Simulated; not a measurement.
Timings for CH6AuNS: PBE, CCSD and more

CH6AuNS has 10 atoms, and is taken here with a charge of +1 and with spin multiplicity 2. A run at the CCSD/def2-SVP level (108 basis functions) finished in 4.4 min, on 1 thread of an Arm Neoverse V1. Every run below took under five minutes.

Neighbour distances include: Au–S 2.25 Å, Au–N 2.13 Å, C–S 1.82 Å, N–H 1.01 Å. Single points, run with an electronic-structure code. Settings: def2-SVP (108 functions); unrestricted; core potential. Each one ran with 1 thread of an Arm Neoverse V1.

Method  Energy (hartree)  Correlation energy (hartree)  Wall time  Notes
PBE     −629.73097        –                             22 s
SVWN5   −627.58563        –                             16 s
HF      −627.74974        –                             15 s
MP2     −628.55611        −0.80637                      15 s       7 frozen orbitals
CCSD    −628.57344        −0.82370                      4.4 min    7 frozen orbitals

No ratio to PBE is drawn for MP2 or CCSD, because of different settings or searches for a lower state. MP2 gives 98 % of the correlation energy of CCSD.

The CCSD run was launched with:
    dft run input.yaml --threads 1 --pin off --max-ram 2610MiB --events-out events.jsonl --progress --plain --runs-dir runs

Times are wall-clock times, each measured once on a host shared with other jobs, which makes it rough. The program was a development build of December 2026, and later builds may differ in speed. Unless noted, its times include a search for a lower state from other starts. The results hold for the settings shown, and need not be converged.
